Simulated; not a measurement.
# How long does MP2 take for Ca2O3?

Ca2O3 has 5 atoms, and is taken here as neutral and with spin multiplicity 1. A run at the MP2/def2-TZVP level (165 basis functions) needed 5.5 s, on 4 threads of an Arm Neoverse V2, building on an earlier run. Every run below took under ten seconds.

Neighbour distances: Ca–Ca 3.38 Å, Ca–O 2.22 to 2.41 Å, O–O 1.51 Å. Single points, run with an electronic-structure code. Settings: def2-TZVP (165 functions); no search from other starts; started from an earlier run. Each one ran with 4 threads of an Arm Neoverse V2.

| Method | Energy (hartree) | Correlation energy (hartree) | HOMO–LUMO gap (eV) | Dipole (D) | Wall time | Notes |
| --- | --- | --- | --- | --- | --- | --- |
| PBE-D4 | −1580.22845 | – | 0.56 | 0.43 | 1.8 s | also forces |
| r²SCAN-D4 | −1580.69832 | – | 0.58 | – | 3.8 s |  |
| PBE0-D4 | −1580.27683 | – | 1.28 | – | 2.6 s |  |
| ωB97M-V | −1580.74700 | – | 3.36 | – | 7.5 s |  |
| PBE-QIDH | −1580.02617 | – | – | – | 3.8 s | 13 frozen orbitals |
| MP2 | −1579.22974 | −1.14989 | – | – | 5.5 s | 13 frozen orbitals |

No ratio to PBE-D4 is drawn for the higher levels, since the runs differ in settings.

The MP2 run was launched with `dft run in.yaml --threads 4 --pin off --events-out ev --progress --plain --max-ram 4787MiB`.

Times are wall-clock times, each measured once on a host shared with other jobs, which makes it rough. The program was a development build of December 2026, and later builds may differ in speed. The results hold for the settings shown, and need not be converged.
